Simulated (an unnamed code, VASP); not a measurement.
The cost of calculations on La2ScN3

The system is a crystal of composition La2ScN3. A relaxation of cell and atoms at the r²SCAN+rVV10 level (6 atoms, 6×6×6 k mesh) took 75 s in the unnamed code, on 2 threads of an Arm Neoverse V1.

Starting cell: 6 atoms, space group R-3m, edges of 4.624 Å, angles of 81.3°, 15.97 Å³ per atom. Relaxation of cell and atoms, computed with the unnamed code. Settings: plane waves to 500 eV with PAW; a 6×6×6 k mesh; no spin polarisation. r²SCAN+rVV10 took 75 s on 2 threads of an Arm Neoverse V1. Result: relaxed volume 16.26 Å³/atom, no gap.

The cell is the same as at the start above. Single point with forces and stress, computed with VASP 6.6.1. Settings: plane waves to 600 eV with PAW (La, N, Sc_sv); a 6×6×6 k mesh; no spin polarisation; PBEsol. Result: no gap, pressure 0.1 GPa, largest force 0.010 eV/Å.

The r²SCAN+rVV10 run was launched with:
    dft run input.yaml --threads 2 --pin off --max-ram 2211MiB --backend cpu --events-out ev --progress --plain --runs-dir out

Times are wall-clock times, each measured once on a shared host, where other jobs can slow it. The unnamed code was a development build of December 2026, and later builds may differ in speed. The results hold for the settings shown, and need not be converged.
